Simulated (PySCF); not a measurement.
# How long does PBE0 take for C7H8NP?

C7H8NP (SMILES C#CCn1cpc(C)c1) has 17 atoms, and is taken here as neutral and with spin multiplicity 1. An NMR calculation at the PBE0/pcSseg-1 level (200 basis functions) finished in 39 s in PySCF, on 1 thread of an Arm Neoverse V1. Every run below took under a minute.

Neighbour distances: C–P 1.72 to 1.77 Å, C–N 1.35 to 1.45 Å, C–C 1.20 to 1.49 Å, C–H 1.05 to 1.10 Å. NMR calculations, run with PySCF 2.14.0 (with in-house routines). Settings: density fitting. Each run used 1 thread of an Arm Neoverse V1.

| Method | Basis | Mean C shielding (ppm) | Mean H shielding (ppm) | HOMO–LUMO gap (eV) | Wall time | Notes |
| --- | --- | --- | --- | --- | --- | --- |
| revPBE | pcseg-1 (170 functions) | 100.9 | 27.61 | 4.23 | 42 s | also field gradients and a triplet excitation |
| PBE0 | pcSseg-1 (200 functions) | 90.7 | 27.43 | 6.03 | 39 s | also field gradients |
| WP04 | pcSseg-1 (200 functions) | 79.2 | 27.68 | 5.08 | 38 s | continuum solvent, tetrahydrofuran |

No ratio to revPBE/pcseg-1 is drawn for PBE0/pcSseg-1 or WP04/pcSseg-1, since the runs differ in settings.

Times are wall-clock times, each measured once on a shared host, where other jobs can slow it. The results hold for the settings shown, and need not be converged.
